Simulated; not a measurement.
# The cost of calculations on C2H7NSi

C2H7NSi (SMILES CC[Si]N) has 11 atoms, and is taken here as neutral and with spin multiplicity 3, which need not be its ground state. A run at the CCSD(T)/cc-pVDZ level (95 basis functions) needed 98 s, on 1 thread of an Arm Neoverse V2. Every run below took under five minutes.

Neighbour distances include: Si–N 1.71 Å, Si–C 1.91 Å, C–C 1.52 Å, N–H 1.01 Å. Single points, computed with an electronic-structure code. Settings: cc-pVDZ (95 functions); unrestricted. Each one ran with 1 thread of an Arm Neoverse V2.

| Method | Energy (hartree) | Correlation energy (hartree) | Wall time | Notes |
| --- | --- | --- | --- | --- |
| PBE | −424.23428 | – | 13 s |  |
| SVWN5 | −422.18632 | – | 7.2 s |  |
| r²SCAN | −424.46543 | – | 24 s |  |
| HF | −423.11858 | – | 4.8 s |  |
| CAM-B3LYP | −424.49016 | – | 17 s |  |
| PBE0 | −424.28750 | – | 17 s |  |
| ωB97M-V | −424.46394 | – | 2.1 min |  |
| B2PLYP | −424.28315 | – | 19 s | 8 frozen orbitals |
| MP2 | −423.64517 | −0.52659 | 5.7 s | 8 frozen orbitals |
| CCSD(T) | −423.71229 | −0.59371 | 98 s | 8 frozen orbitals |

No ratio to PBE is drawn for the higher levels, because of different settings or searches for a lower state. MP2 gives 89 % of the correlation energy of CCSD(T).

The CCSD(T) run was launched with `dft run job.yaml --threads 1 --pin off --max-ram 2610MiB --events-out events.jsonl --progress --plain --runs-dir runs`.

Each time is the wall time of a single run on a host shared with other jobs, which makes it rough. The program was a development build of December 2026, and later builds may differ in speed. Unless noted, its times include a search for a lower state from other starts. Results belong to these settings; their convergence is not shown here.
